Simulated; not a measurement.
What PBE and MP2 cost for TiB7

TiB7 has 8 atoms, and is taken here with a charge of −1 and with spin multiplicity 1. A run at the MP2/def2-TZVPD level (307 basis functions) took 39 s, on 4 threads of an Arm Neoverse V2, building on an earlier run. Every run below took under a minute.

Neighbour distances: Ti–B 2.00 to 2.44 Å, B–B 1.54 to 1.88 Å. Single points, computed with an electronic-structure code. Settings: def2-TZVPD (307 functions); no search from other starts; started from an earlier run. Hardware for each run: 4 threads of an Arm Neoverse V2.

Method      Energy (hartree)  Correlation energy (hartree)  HOMO–LUMO gap (eV)  Wall time  Notes
PBE-D4      −1022.83384       –                             0.31                4.8 s      also forces
B97M-V      −1023.18030       –                             0.25                44 s
r²SCAN-D4   −1023.15665       –                             0.56                8.0 s
HSE06-D4    −1022.81988       –                             0.93                8.5 s
PBE0-D4     −1022.83887       –                             1.63                13 s
r²SCANh-D4  −1023.12676       –                             1.06                13 s
MP2         −1021.98628       −1.08362                      –                   39 s       12 frozen orbitals

No ratio to PBE-D4 is drawn for the higher levels, since the runs differ in settings. The highest filled level lies above zero in at least one run, where the extra charge is then held only by the finite basis.

The MP2 run was launched with:
    dft run in.yaml --threads 4 --pin off --events-out ev --progress --plain --max-ram 4787MiB

Times are wall-clock times, each measured once on a host shared with other jobs, which makes it rough. The times of the program are those of a development build of December 2026. The results hold for the settings shown, and need not be converged.
